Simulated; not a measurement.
# How long does PBE0 take for CH5F2SbSi?

CH5F2SbSi (SMILES C[SiH](F)[SbH][F]) has 10 atoms, and is taken here as neutral and with spin multiplicity 1. A geometry optimisation at the PBE0-D4/def2-SVP level (111 basis functions) needed 33 s, on 2 threads of an AMD EPYC 7B13 (Zen 3). Every run below took under a minute.

Neighbour distances at the start include: Si–Sb 2.56 Å, Sb–F 2.01 Å, Si–F 1.69 Å, Si–C 1.82 Å. Geometry optimisations, computed with an electronic-structure code. Settings: def2-SVP (111 functions); core potential.

| Method | Energy (hartree) | Dipole (D) | Wall time | Hardware |
| --- | --- | --- | --- | --- |
| PBE-D4 | −769.94769 | 1.94 | 31 s | 2 threads, Arm Neoverse V1 |
| PBE0-D4 | −769.99365 | 2.17 | 33 s | 2 threads, AMD EPYC 7B13 (Zen 3) |

No cost ratio is given, since the runs differ in hardware.

The PBE0-D4 run was launched with `dft run input.yaml --threads 2 --pin off --max-ram 3072MiB --backend cpu --events-out ev --progress --plain --runs-dir out`.

Times are wall-clock times, each measured once on a host shared with other jobs, which makes it rough. The times of the program are those of a development build of December 2026. Unless noted, its times include a search for a lower state from other starts. Results belong to these settings; their convergence is not shown here.
